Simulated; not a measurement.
# HfGa15O24 at 3 levels of theory: results, times and hardware

The system is a supercell of composition HfGa15O24 with a charge of +1 per cell. A run at the HSE06 level (40 atoms, 1×1×1 shifted k mesh) needed 59 s, on 8 threads of an AMD EPYC 7R43 (Zen 3), building on an earlier run.

Cell: 40 atoms, edges of 5.399, 10.798 and 10.798 Å, angles of 55.9°, 10.06 Å³ per atom. Single points with forces, computed with an electronic-structure code. Settings: a 1×1×1 shifted k mesh; no spin polarisation. Hardware for each run: 8 threads of an AMD EPYC 7R43 (Zen 3).
- PBE (plane waves to 550 eV with PAW (an earlier set)): 8.6 s; gap 3.76 eV, largest force 0.014 eV/Å
- r²SCAN (plane waves to 500 eV with PAW (an earlier set)): 8.4 s; gap 4.41 eV, largest force 0.090 eV/Å
- HSE06 (plane waves to 420 eV with PAW (an earlier set); started from an earlier run; also populations and analysis of states): 59 s; gap 5.56 eV, largest force 0.139 eV/Å

No ratio to PBE is drawn for r²SCAN or HSE06, since the runs differ in settings. At one k point in this cell, the results of HSE06 may be off.

The HSE06 run was launched with `dft run input.yaml --threads 8 --pin off --max-ram 18841MiB --backend cpu --events-out ev --progress --plain --runs-dir out`.

Each time is the wall time of a single run on a host shared with other jobs, which makes it rough. The program was a development build of December 2026, and later builds may differ in speed. Gaps lie between the cell's highest filled and lowest empty level on the k mesh. The 1×1×1 mesh is coarse, and a denser one would cost more. The results hold for the settings shown, and need not be converged.
